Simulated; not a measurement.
# The cost of calculations on CH4LiS

CH4LiS has 7 atoms, and is taken here with a charge of +1 and with spin multiplicity 1. A run at the CCSD(T)/def2-TZVPP level (148 basis functions) took 11 s, on 2 threads of an Arm Neoverse V2. Every run below took under a minute.

Neighbour distances: C–S 1.61 Å, Li–S 2.38 Å, C–H 1.09 Å, H–H 0.75 Å. No bond of normal length joins CH2LiS and H2, which come within 2.02 Å. Single points, computed with an electronic-structure code. Settings: def2-TZVPP (148 functions). Each run used 2 threads of an Arm Neoverse V2.

| Method | Energy (hartree) | Correlation energy (hartree) | HOMO–LUMO gap (eV) | Wall time | Notes |
| --- | --- | --- | --- | --- | --- |
| PBE-D4 | −445.74253 | – | – | 1.2 s |  |
| r²SCAN-D4 | −445.93516 | – | – | 2.5 s |  |
| B3LYP-D4 | −446.03320 | – | – | 1.5 s |  |
| PBE0-D4 | −445.78351 | – | 4.84 | 1.4 s |  |
| ωB97M-V | −445.93396 | – | – | 5.0 s |  |
| CCSD(T) | −445.42229 | −0.44983 | – | 11 s | 6 frozen orbitals |

With matching settings and hardware, r²SCAN-D4 took about 2.1 times as long as PBE-D4, ωB97M-V about 4.2 times and CCSD(T) about 9.2 times.

The CCSD(T) run was launched with `dft run in.yaml --threads 2 --pin off --events-out ev --progress --plain --max-ram 4352MiB`.

Times are wall-clock times, each measured once on a host shared with other jobs, which makes it rough. The times of the program are those of a development build of December 2026. Unless noted, its times include a search for a lower state from other starts. The results hold for the settings shown, and need not be converged.
